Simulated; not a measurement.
# CH6BNOSSi at 9 levels of theory: results, times and hardware

CH6BNOSSi (SMILES CSB1O[SiH]1N) has 12 atoms, and is taken here as neutral and with spin multiplicity 1. A run at the CCSD(T)/def2-TZVPP level (292 basis functions) finished in 6.7 min, on 4 threads of an Arm Neoverse V1. Every run below took under ten minutes.

Neighbour distances include: C–S 1.81 Å, Si–O 1.73 Å, B–S 1.77 Å, Si–N 1.69 Å. Single points, run with an electronic-structure code. Each one ran with 4 threads of an Arm Neoverse V1.

| Method | Basis | Energy (hartree) | Correlation energy (hartree) | HOMO–LUMO gap (eV) | Dipole (D) | Wall time | Notes |
| --- | --- | --- | --- | --- | --- | --- | --- |
| PBE-D4 | def2-TZVPP (292 functions) | −883.87683 | – | 4.09 | 2.90 | 3.8 s | also forces |
| r²SCAN-D4 | def2-TZVPP (292 functions) | −884.27080 | – | 4.52 | 3.01 | 7.5 s | also forces |
| PBE0-D4 | def2-TZVPP (292 functions) | −883.94770 | – | 6.16 | – | 5.5 s |  |
| ωB97M-V | def2-TZVPP (292 functions) | −884.31158 | – | 10.14 | 3.09 | 18 s | also forces |
| ωB97X-V | def2-TZVPP (292 functions) | −884.25992 | – | 10.55 | – | 13 s |  |
| B2PLYP | def2-TZVPP (292 functions) | −884.02668 | – | – | – | 9.5 s | 14 frozen orbitals |
| MP2 | def2-QZVPP (548 functions) | −883.13026 | −1.08449 | – | – | 37 s | 14 frozen orbitals |
| CCSD(T) | def2-TZVPP (292 functions) | −883.11656 | −1.10048 | – | – | 6.7 min | 14 frozen orbitals |

At the same numerical settings on the same kind of machine, r²SCAN-D4/def2-TZVPP took about 2.0 times as long as PBE-D4/def2-TZVPP, and ωB97M-V/def2-TZVPP about 4.7 times. No ratio to PBE-D4/def2-TZVPP is drawn for the other higher levels, since the runs differ in settings.

Neighbour distances at the start include: C–S 1.82 Å, Si–O 1.72 Å, B–S 1.89 Å, Si–N 1.77 Å. Geometry optimisations, computed with an electronic-structure code.

| Method | Basis | Energy (hartree) | Dipole (D) | Wall time | Hardware |
| --- | --- | --- | --- | --- | --- |
| PBE-D4 | def2-SVP (122 functions) | −883.39984 | 3.02 | 55 s | 4 threads, Arm Neoverse V1 |
| r²SCAN-D4 | 6-31G (74 functions) | −883.99195 | 4.42 | 5.2 min | 1 thread, Arm Neoverse V1 |
| B3LYP | STO-3G (44 functions) | −873.98086 | 3.27 | 2.0 min | 1 thread, Arm Neoverse V1 |

No ratio to PBE-D4/def2-SVP is drawn for r²SCAN-D4/6-31G or B3LYP/STO-3G, since the runs differ in hardware and settings.

The CCSD(T)/def2-TZVPP run was launched with `dft run in.yaml --threads 4 --pin off --events-out ev --progress --plain --max-ram 10444MiB`.

Each time is the wall time of a single run on a host shared with other jobs, which makes it rough. The times of the program are those of a development build of December 2026. Unless noted, its times include a search for a lower state from other starts. Results belong to these settings; their convergence is not shown here.
